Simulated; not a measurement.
# The cost of calculations on C20H14N4S2

C20H14N4S2 has 40 atoms, and is taken here with a charge of +1 and with spin multiplicity 2. A run at the PBE0-D4/def2-TZVP level (902 basis functions) finished in 23 s, on one NVIDIA H100 GPU and 2 threads of an AMD EPYC 7R13 (Zen 3). Every run below took under a minute.

Neighbour distances include: C–S 1.77 Å, C–N 1.33 to 1.35 Å, C–C 1.39 to 1.48 Å, S–H 1.36 Å. Single points, run with an electronic-structure code. Settings: def2-TZVP (902 functions); unrestricted; no search from other starts; density fitting. Hardware for each run: one NVIDIA H100 GPU and 2 threads of an AMD EPYC 7R13 (Zen 3).
- PBE-D4 (started from an earlier run): 22 s; energy −1784.59215 hartree
- PBE0-D4: 23 s; energy −1784.68037 hartree

No cost ratio is given, since the runs differ in settings. A busy host probably lengthened the runs of PBE-D4 and PBE0-D4.

The PBE0-D4 run was launched with `dft run in.yaml --threads 2 --pin off --events-out ev --progress --plain --max-ram 32768MiB --backend cuda --devices 0, --max-vram 18GiB`.

Each time is the wall time of a single run on a shared host, where other jobs can slow it. Other jobs may have used the GPU too. The times of the program are those of a development build of December 2026. Results belong to these settings; their convergence is not shown here.
